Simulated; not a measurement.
# CH5AlF2O at 12 levels of theory: results, times and hardware

CH5AlF2O has 10 atoms, and is taken here as neutral and with spin multiplicity 1. A run at the CCSD(T)/def2-TZVPP level (236 basis functions) took 2.9 min, on 4 threads of an Intel Xeon at 2.5 GHz. Every run below took under five minutes.

Neighbour distances include: Al–F 1.64 to 1.65 Å, Al–O 1.82 Å, Al–C 2.08 Å, Al–H 1.78 Å. The geometry comes from a search for a transition state. Single points, run with an electronic-structure code. Each one ran with 4 threads of an Intel Xeon at 2.5 GHz.

| Method | Basis | Energy (hartree) | Correlation energy (hartree) | HOMO–LUMO gap (eV) | Wall time | Notes |
| --- | --- | --- | --- | --- | --- | --- |
| LDA | def2-TZVPP (236 functions) | −555.53314 | – | – | 3.6 s |  |
| PBE-D4 | def2-TZVPP (236 functions) | −558.31741 | – | – | 4.9 s |  |
| B97M-V | def2-TZVPP (236 functions) | −558.62089 | – | – | 14 s |  |
| r²SCAN-D4 | def2-TZVPP (236 functions) | −558.61466 | – | – | 9.0 s |  |
| HF | STO-3G (34 functions) | −549.28383 | – | – | 0.91 s |  |
| B3LYP-D4 | def2-TZVPP (236 functions) | −558.81521 | – | – | 6.0 s |  |
| PBE0-D4 | def2-TZVPP (236 functions) | −558.34454 | – | 8.87 | 7.0 s |  |
| ωB97M-V | def2-TZVPP (236 functions) | −558.66232 | – | – | 15 s |  |
| PBE-QIDH | def2-TZVPP (236 functions) | −558.21937 | – | – | 14 s | 9 frozen orbitals |
| MP2 | def2-QZVPP (448 functions) | −557.89332 | −1.12804 | – | 48 s | 9 frozen orbitals |
| RPA@PBE | def2-TZVPP (236 functions) | −558.28099 | −1.59936 | – | 12 s | 9 frozen orbitals |
| CCSD(T) | def2-TZVPP (236 functions) | −557.83161 | −1.09004 | – | 2.9 min | 9 frozen orbitals |

At the same numerical settings on the same kind of machine, PBE-QIDH/def2-TZVPP took about 2.8 times as long as PBE-D4/def2-TZVPP, RPA@PBE/def2-TZVPP about 2.5 times and CCSD(T)/def2-TZVPP about 35 times. No ratio to PBE-D4/def2-TZVPP is drawn for MP2/def2-QZVPP, since the runs differ in settings.

The CCSD(T)/def2-TZVPP run was launched with `dft run in.yaml --threads 4 --pin off --events-out ev --progress --plain --max-ram 9574MiB`.

Each time is the wall time of a single run on a shared host, where other jobs can slow it. The program was a development build of December 2026, and later builds may differ in speed. Unless noted, its times include a search for a lower state from other starts. The results hold for the settings shown, and need not be converged.
